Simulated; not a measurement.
# The cost of calculations on BSiHClF

BSiHClF has 5 atoms, and is taken here as neutral and with spin multiplicity 1. A run at the CCSD(T)/def2-TZVPP level (160 basis functions) finished in 39 s, on 2 threads of an Arm Neoverse N1. Every run below took under a minute.

Neighbour distances: B–Cl 1.82 Å, B–Si 1.98 Å, B–F 1.30 Å, Si–H 1.53 Å. Single points, computed with an electronic-structure code. Settings: def2-TZVPP (160 functions). Each one ran with 2 threads of an Arm Neoverse N1.

| Method | Energy (hartree) | Correlation energy (hartree) | HOMO–LUMO gap (eV) | Wall time | Notes |
| --- | --- | --- | --- | --- | --- |
| PBE-D4 | −874.62040 | – | – | 2.2 s |  |
| r²SCAN-D4 | −874.96847 | – | – | 5.5 s |  |
| B3LYP-D4 | −875.13016 | – | – | 3.6 s |  |
| PBE0-D4 | −874.68358 | – | 4.41 | 3.3 s |  |
| ωB97M-V | −875.01119 | – | – | 12 s |  |
| CCSD(T) | −873.92980 | −0.69640 | – | 39 s | 12 frozen orbitals |

At the same numerical settings on the same kind of machine, r²SCAN-D4 took about 2.5 times as long as PBE-D4, ωB97M-V about 5.2 times and CCSD(T) about 18 times.

The CCSD(T) run was launched with `dft run in.yaml --threads 2 --pin off --events-out ev --progress --plain --max-ram 4352MiB`.

Each time is the wall time of a single run on a host shared with other jobs, which makes it rough. The program was a development build of December 2026, and later builds may differ in speed. Unless noted, its times include a search for a lower state from other starts. Results belong to these settings; their convergence is not shown here.
